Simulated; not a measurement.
# C2H5AlS at 11 levels of theory: results, times and hardware

C2H5AlS has 9 atoms, and is taken here as neutral and with spin multiplicity 1. A run at the CCSD(T)/def2-TZVPP level (216 basis functions) took 80 s, on 2 threads of an Arm Neoverse V1. Every run below took under five minutes.

Neighbour distances include: Al–S 2.61 Å, C–S 1.83 Å, Al–C 1.95 Å, Al–H 1.59 Å. Single points, run with an electronic-structure code. Each one ran with 2 threads of an Arm Neoverse V1.

| Method | Basis | Energy (hartree) | Correlation energy (hartree) | HOMO–LUMO gap (eV) | Dipole (D) | Wall time | Notes |
| --- | --- | --- | --- | --- | --- | --- | --- |
| LDA | def2-TZVPP (216 functions) | −716.69833 | – | 2.74 | – | 1.8 s |  |
| revPBE-D4 | def2-TZVPP (216 functions) | −719.74385 | – | 2.97 | – | 2.9 s |  |
| B97M-V | def2-TZVPP (216 functions) | −719.71617 | – | 3.34 | – | 14 s |  |
| r²SCAN-D4 | def2-TZVPP (216 functions) | −719.76725 | – | 3.42 | 1.88 | 7.5 s | also forces |
| HSE06-D4 | def2-TZVPP (216 functions) | −719.50717 | – | 4.10 | – | 4.5 s |  |
| PBE0-D4 | def2-TZVPP (216 functions) | −719.52584 | – | 4.87 | – | 4.3 s |  |
| r²SCAN0-D4 | def2-TZVPP (216 functions) | −719.75202 | – | 5.19 | – | 8.0 s |  |
| PBE-QIDH | def2-TZVPP (216 functions) | −719.33302 | – | – | – | 7.5 s | 12 frozen orbitals |
| MP2 | def2-QZVPP (404 functions) | −718.77524 | −0.63589 | – | – | 26 s | 12 frozen orbitals |
| RPA@PBE | def2-TZVPP (216 functions) | −719.08627 | −1.01456 | – | – | 7.0 s | 12 frozen orbitals |
| CCSD(T) | def2-TZVPP (216 functions) | −718.78139 | −0.66403 | – | – | 80 s | 12 frozen orbitals |

At the same numerical settings on the same kind of machine, PBE-QIDH/def2-TZVPP took about 4.3 times as long as LDA/def2-TZVPP, RPA@PBE/def2-TZVPP about 4.0 times and CCSD(T)/def2-TZVPP about 46 times. No ratio to LDA/def2-TZVPP is drawn for r²SCAN-D4/def2-TZVPP or MP2/def2-QZVPP, since the runs differ in settings.

The CCSD(T)/def2-TZVPP run was launched with `dft run in.yaml --threads 2 --pin off --events-out ev --progress --plain --max-ram 4352MiB`.

Times are wall-clock times, each measured once on a host shared with other jobs, which makes it rough. The times of the program are those of a development build of December 2026. Unless noted, its times include a search for a lower state from other starts. Results belong to these settings; their convergence is not shown here.
